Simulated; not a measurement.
The cost of calculations on C4H5FO3

C4H5FO3 (SMILES CC1OC(=O)OC1F) has 13 atoms, and is taken here as neutral and with spin multiplicity 3, which need not be its ground state. A run at the PBE0/def2-SVPD level (212 basis functions) needed 20 s, on 4 threads of an Arm Neoverse V1. Every run below took under a minute.

Neighbour distances: C–F 1.37 Å, C–O 1.19 to 1.44 Å, C–C 1.51 to 1.53 Å, C–H 1.10 Å. Single point, computed with an electronic-structure code. Settings: def2-SVPD (212 functions); unrestricted. PBE0 took 20 s on 4 threads of an Arm Neoverse V1. Result: energy −479.89678 hartree.

Another geometry was used too. Neighbour distances: C–F 1.37 Å, C–O 1.18 to 1.42 Å, C–C 1.52 to 1.55 Å, C–H 1.09 to 1.10 Å. Single point, run with an electronic-structure code. Settings: def2-SVP (137 functions); unrestricted; no search from other starts. r²SCAN-D4 took 9.3 s on 2 threads of an Arm Neoverse V1. Result: energy −480.12518 hartree.

The PBE0/def2-SVPD run was launched with:
    dft run input.yaml --threads 4 --pin off --max-ram 7830MiB --events-out events.jsonl --progress --plain --runs-dir runs

Times are wall-clock times, each measured once on a host shared with other jobs, which makes it rough. The program was a development build of December 2026, and later builds may differ in speed. Unless noted, its times include a search for a lower state from other starts. The results hold for the settings shown, and need not be converged.
